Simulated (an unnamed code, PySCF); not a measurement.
# Timings for C3H6N2Si: r²SCAN, CCSD(T) and more

C3H6N2Si (SMILES [SiH3]c1cn[nH]c1) has 12 atoms, and is taken here as neutral and with spin multiplicity 1. A run at the CCSD(T)/def2-SVP level (118 basis functions) finished in 5.7 s in the unnamed code, on 2 threads of an Intel Xeon 6975P-C (Granite Rapids).

Neighbour distances include: Si–C 1.86 Å, N–N 1.33 Å, C–N 1.32 to 1.35 Å, C–C 1.39 to 1.42 Å. Single points, computed with the unnamed code. Hardware for each run: 2 threads of an Intel Xeon 6975P-C (Granite Rapids).

| Method | Basis | Energy (hartree) | Correlation energy (hartree) | Wall time | Notes |
| --- | --- | --- | --- | --- | --- |
| MP2 | def2-TZVPP (281 functions) | −515.99969 | −1.00738 | 5.4 s | 10 frozen orbitals |
| CCSD(T) | def2-SVP (118 functions) | −515.53411 | −0.89827 | 5.7 s | 10 frozen orbitals |

No cost ratio is given, since the runs differ in settings.

Another geometry was used too. Neighbour distances include: Si–C 1.87 Å, N–N 1.33 Å, C–N 1.31 to 1.35 Å, C–C 1.38 to 1.41 Å. NMR calculation with field gradients, computed with PySCF 2.14.0 (with in-house routines). Settings: pcSseg-1 (139 functions); density fitting; PBE0. Result: mean C shielding 55.9 ppm, mean H shielding 25.27 ppm, HOMO–LUMO gap 7.45 eV.

Neighbour distances include: Si–C 1.87 Å, N–N 1.33 Å, C–N 1.31 to 1.35 Å, C–C 1.38 to 1.41 Å. Single point, run with the unnamed code. Settings: def2-SVP (118 functions); no search from other starts. r²SCAN-D4 took 1.2 s on 2 threads of an Intel Xeon 6975P-C (Granite Rapids). Result: energy −516.48638 hartree, HOMO–LUMO gap 5.82 eV.

The CCSD(T)/def2-SVP run was launched with `dft run input.yaml --threads 2 --pin off --max-ram 5220MiB --events-out events.jsonl --progress --plain --runs-dir runs`.

Times are wall-clock times, each measured once on a shared host, where other jobs can slow it. The times of the unnamed code are those of a development build of December 2026. Unless noted, its times include a search for a lower state from other starts. The results hold for the settings shown, and need not be converged.
